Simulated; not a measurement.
What r²SCAN and CCSD(T) cost for C4H9BS

C4H9BS (SMILES BC1CC(S)C1) has 15 atoms, and is taken here as neutral and with spin multiplicity 1. A run at the CCSD(T)/def2-SVP level (133 basis functions) needed 27 s, on 2 threads of an AMD EPYC 7R43 (Zen 3).

Neighbour distances include: C–S 1.82 Å, C–C 1.54 to 1.55 Å, B–C 1.55 Å, S–H 1.35 Å. Single points, computed with an electronic-structure code. Each one ran with 2 threads of an AMD EPYC 7R43 (Zen 3).

Method   Basis                       Energy (hartree)  Correlation energy (hartree)  Wall time  Notes
MP2      def2-TZVPP (323 functions)  −579.90209        −0.95646                      14 s       10 frozen orbitals
CCSD(T)  def2-SVP (133 functions)    −579.48647        −0.87440                      27 s       10 frozen orbitals

No ratio is drawn from the two times, since the runs differ in settings.

Another geometry was used too. Neighbour distances include: C–S 1.83 Å, C–C 1.53 to 1.55 Å, B–C 1.56 Å, S–H 1.33 Å. Single point, run with an electronic-structure code. Settings: def2-SVP (133 functions); no search from other starts. r²SCAN-D4 took 2.9 s on 2 threads of an AMD EPYC 7R43 (Zen 3). Result: energy −580.41717 hartree, HOMO–LUMO gap 3.53 eV.

The CCSD(T)/def2-SVP run was launched with:
    dft run input.yaml --threads 2 --pin off --max-ram 5220MiB --events-out events.jsonl --progress --plain --runs-dir runs

Times are wall-clock times, each measured once on a host shared with other jobs, which makes it rough. The program was a development build of December 2026, and later builds may differ in speed. Unless noted, its times include a search for a lower state from other starts. Results belong to these settings; their convergence is not shown here.
